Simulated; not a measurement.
The cost of calculations on Li4H4

Li4H4 has 8 atoms, and is taken here with a charge of +1 and with spin multiplicity 2. A run at the CCSD(T)/def2-TZVPP level (132 basis functions) took 20 s, on 4 threads of an Arm Neoverse V2, building on an earlier run. Every run below took under a minute.

Neighbour distances: Li–Li 3.00 Å, Li–H 1.68 to 1.69 Å. Single points, run with an electronic-structure code. Settings: unrestricted. Each one ran with 4 threads of an Arm Neoverse V2.

Method     Basis                       Energy (hartree)  Correlation energy (hartree)  Wall time  Notes
PBE-D4     def2-TZVP (80 functions)    −32.10585         –                             0.65 s     no search from other starts; started from an earlier run
r²SCAN-D4  def2-TZVP (80 functions)    −32.18209         –                             1.3 s      no search from other starts; started from an earlier run
PBE0-D4    def2-TZVP (80 functions)    −32.11197         –                             1.9 s
CCSD(T)    def2-TZVPP (132 functions)  −32.10413         −0.25808                      20 s       no frozen orbitals; no search from other starts; started from an earlier run

No ratio to PBE-D4/def2-TZVP is drawn for r²SCAN-D4/def2-TZVP, PBE0-D4/def2-TZVP or CCSD(T)/def2-TZVPP, because of different settings or a start from an earlier run. The T1 diagnostic reaches 0.091, so coupled cluster is less dependable here than usual.

The CCSD(T)/def2-TZVPP run was launched with:
    dft run in.yaml --threads 4 --pin off --events-out ev --progress --plain --max-ram 3916MiB

Times are wall-clock times, each measured once on a shared host, where other jobs can slow it. The times of the program are those of a development build of December 2026. Unless noted, its times include a search for a lower state from other starts. The results hold for the settings shown, and need not be converged.
